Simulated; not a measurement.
# What PBE and PBE0 cost for BSi4

BSi4 has 5 atoms, and is taken here as neutral and with spin multiplicity 2. A run at the PBE0-D4/def2-TZVP level (179 basis functions) needed 10 s, on 4 threads of an AMD EPYC 7B13 (Zen 3). Every run below took under a minute.

Neighbour distances: Si–Si 2.60 to 2.61 Å, B–Si 1.96 Å. Single points, run with an electronic-structure code. Settings: def2-TZVP (179 functions); unrestricted; no search from other starts. Each one ran with 4 threads of an AMD EPYC 7B13 (Zen 3).
- PBE-D4 (started from an earlier run): 6.0 s; energy −1182.14322 hartree
- r²SCAN-D4 (started from an earlier run): 15 s; energy −1182.61757 hartree
- PBE0-D4: 10 s; energy −1182.23119 hartree

No ratio to PBE-D4 is drawn for r²SCAN-D4 or PBE0-D4, because of different settings or a start from an earlier run.

The PBE0-D4 run was launched with `dft run in.yaml --threads 4 --pin off --events-out ev --progress --plain --max-ram 4787MiB`.

Each time is the wall time of a single run on a shared host, where other jobs can slow it. The program was a development build of December 2026, and later builds may differ in speed. Results belong to these settings; their convergence is not shown here.
